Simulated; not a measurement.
# How long does HSE06 take for MgSi11HO24?

The system is a supercell of composition MgSi11HO24 with a charge of +1 per cell. A run at the HSE06 level (37 atoms, 1×1×1 shifted k mesh) needed 5.3 min, on 8 threads of an Arm Neoverse V1, building on an earlier run. Every run below took under ten minutes.

Cell: 37 atoms, edges of 7.454, 7.454 and 10.042 Å, angles of 70.3°, 70.3° and 71.4°, 13.00 Å³ per atom. Single points with forces, computed with an electronic-structure code. Settings: a 1×1×1 shifted k mesh; spin-polarised; total moment held. Hardware for each run: 8 threads of an Arm Neoverse V1.
- LDA (plane waves to 420 eV with PAW (an earlier set)): 8.1 s; gap 0.13 eV, largest force 0.557 eV/Å, net moment 2.00 μB
- PBE (plane waves to 550 eV with PAW (an earlier set)): 13 s; gap 0.15 eV, largest force 0.035 eV/Å, net moment 2.00 μB
- r²SCAN (plane waves to 500 eV with PAW (an earlier set)): 21 s; gap 0.19 eV, largest force 0.740 eV/Å, net moment 2.00 μB
- HSE06 (plane waves to 420 eV with PAW (an earlier set); started from an earlier run; also populations, field gradients and analysis of states): 5.3 min; gap 0.68 eV, largest force 2.136 eV/Å, net moment 2.00 μB

No ratio to PBE is drawn for r²SCAN or HSE06, since the runs differ in settings. From LDA to HSE06 the gap goes from 0.13 to 0.68 eV. At one k point in this cell, the results of HSE06 may be off.

The HSE06 run was launched with `dft run input.yaml --threads 8 --pin off --max-ram 19783MiB --backend cpu --events-out ev --progress --plain --runs-dir out`.

Each time is the wall time of a single run on a host shared with other jobs, which makes it rough. The times of the program are those of a development build of December 2026. With spin, its times can include a search for a lower state. Gaps lie between the cell's highest filled and lowest empty level on the k mesh. The 1×1×1 mesh is coarse, and a denser one would cost more. Results belong to these settings; their convergence is not shown here.
